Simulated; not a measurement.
# C10H18Zr at 4 levels of theory: results, times and hardware

C10H18Zr has 29 atoms, and is taken here with a charge of +1 and with spin multiplicity 2. A run at the PBE-QIDH/def2-TZVP level (458 basis functions) took 9.5 s, on one NVIDIA H100 GPU and 2 threads of an AMD EPYC 7R13 (Zen 3), building on an earlier run. Every run below took under a minute.

Neighbour distances: Zr–C 2.47 to 2.48 Å, C–C 1.43 to 1.50 Å, Zr–H 1.87 to 1.88 Å, C–H 1.10 to 1.11 Å. Single points, computed with an electronic-structure code. Settings: def2-TZVP (458 functions); unrestricted; no search from other starts; density fitting; core potential. Each run used one NVIDIA H100 GPU and 2 threads of an AMD EPYC 7R13 (Zen 3).
- PBE-D4 (started from an earlier run): 10 s; energy −438.28968 hartree
- PBE0-D4: 16 s; energy −438.32100 hartree
- PBE-QIDH (10 frozen orbitals; started from an earlier run): 9.5 s; energy −438.14849 hartree

No ratio to PBE-D4 is drawn for PBE0-D4 or PBE-QIDH, because of different settings or a start from an earlier run.

The starting geometry is the same as above. Geometry optimisation, computed with an electronic-structure code. Settings: def2-SVP (261 functions); unrestricted; no search from other starts; core potential. r²SCAN-D4 took 23 s on one NVIDIA H100 GPU and 2 threads of an AMD EPYC 7R13 (Zen 3). Result: energy −438.16268 hartree.

The PBE-QIDH/def2-TZVP run was launched with `dft run in.yaml --threads 2 --pin off --events-out ev --progress --plain --max-ram 32768MiB --backend cuda --devices 0, --max-vram 18GiB`.

Each time is the wall time of a single run on a shared host, where other jobs can slow it. Other jobs may have used the GPU too. The times of the program are those of a development build of December 2026. Results belong to these settings; their convergence is not shown here.
